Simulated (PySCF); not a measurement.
# Timings for C13H16Si: KT3 and B3LYP

C13H16Si (SMILES C[Si](C)(C)c1cccc2ccccc12) has 30 atoms, and is taken here as neutral and with spin multiplicity 1. A run at the B3LYP/6-31G* level (232 basis functions) took 32 s in PySCF, on 1 thread of an AMD EPYC 7B13 (Zen 3).

Neighbour distances: Si–C 1.91 Å, C–C 1.37 to 1.42 Å, C–H 1.08 to 1.09 Å. Single point, computed with PySCF 2.14.0 (with in-house routines). Settings: 6-31G* (232 functions); density fitting. B3LYP took 32 s on 1 thread of an AMD EPYC 7B13 (Zen 3). Result: energy −794.55047 hartree, HOMO–LUMO gap 4.80 eV, dipole 0.02 D.

The geometry is the same as above. NMR calculation, run with PySCF 2.14.0 (with in-house routines). Settings: 6-31G* (232 functions); density fitting. KT3 took 2.0 min on 1 thread of an AMD EPYC 7B13 (Zen 3). Result: mean C shielding 104.9 ppm, mean H shielding 29.05 ppm, HOMO–LUMO gap 3.49 eV.

Each time is the wall time of a single run on a shared host, where other jobs can slow it. The results hold for the settings shown, and need not be converged.
